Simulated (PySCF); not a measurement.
# Timings for C3H6O3Si: LDA and PBE0

C3H6O3Si (SMILES CC(=O)O[SiH2]C=O) has 13 atoms, and is taken here as neutral and with spin multiplicity 1. An NMR calculation at the PBE0/6-31G* level (114 basis functions) took 9.6 s in PySCF, on 1 thread of an Arm Neoverse V1.

Neighbour distances include: Si–O 1.66 Å, Si–C 1.92 Å, C–O 1.20 to 1.34 Å, C–C 1.50 Å. NMR calculations, computed with PySCF 2.14.0 (with in-house routines). Settings: density fitting. Hardware for each run: 1 thread of an Arm Neoverse V1.
- LDA (pcSseg-1, 156 functions): 18 s; mean C shielding 28.0 ppm, mean H shielding 26.27 ppm, HOMO–LUMO gap 2.68 eV
- PBE0 (6-31G*, 114 functions; continuum solvent, dimethylsulfoxide): 9.6 s; mean C shielding 56.1 ppm, mean H shielding 27.51 ppm, HOMO–LUMO gap 5.63 eV

No ratio is drawn from the two times, since the runs differ in settings.

Times are wall-clock times, each measured once on a shared host, where other jobs can slow it. The results hold for the settings shown, and need not be converged.
